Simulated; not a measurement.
# What PBE and PBE0 cost for C30H18O

C30H18O has 49 atoms, and is taken here with a charge of −1 and with spin multiplicity 2. A run at the PBE0-D4/def2-TZVP level (1069 basis functions) finished in 36 s, on one NVIDIA H100 GPU and 2 threads of an AMD EPYC 7R13 (Zen 3). Every run below took under a minute.

Neighbour distances: C–O 1.36 Å, C–C 1.38 to 1.46 Å, O–H 0.98 Å, C–H 1.10 Å. Single points, run with an electronic-structure code. Settings: def2-TZVP (1069 functions); unrestricted; no search from other starts; density fitting. Each run used one NVIDIA H100 GPU and 2 threads of an AMD EPYC 7R13 (Zen 3).

| Method | Energy (hartree) | Wall time | Notes |
| --- | --- | --- | --- |
| PBE-D4 | −1228.30953 | 26 s | started from an earlier run |
| BHLYP-D4 | −1229.08723 | 36 s | started from an earlier run |
| PBE0-D4 | −1228.38394 | 36 s |  |

No ratio to PBE-D4 is drawn for BHLYP-D4 or PBE0-D4, because of different settings or a start from an earlier run. The highest filled level lies above zero in at least one run, where the extra charge is then held only by the finite basis.

The PBE0-D4 run was launched with `dft run in.yaml --threads 2 --pin off --events-out ev --progress --plain --max-ram 32768MiB --backend cuda --devices 0, --max-vram 18GiB`.

Times are wall-clock times, each measured once on a shared host, where other jobs can slow it. Other jobs may have used the GPU too. The times of the program are those of a development build of December 2026. The results hold for the settings shown, and need not be converged.
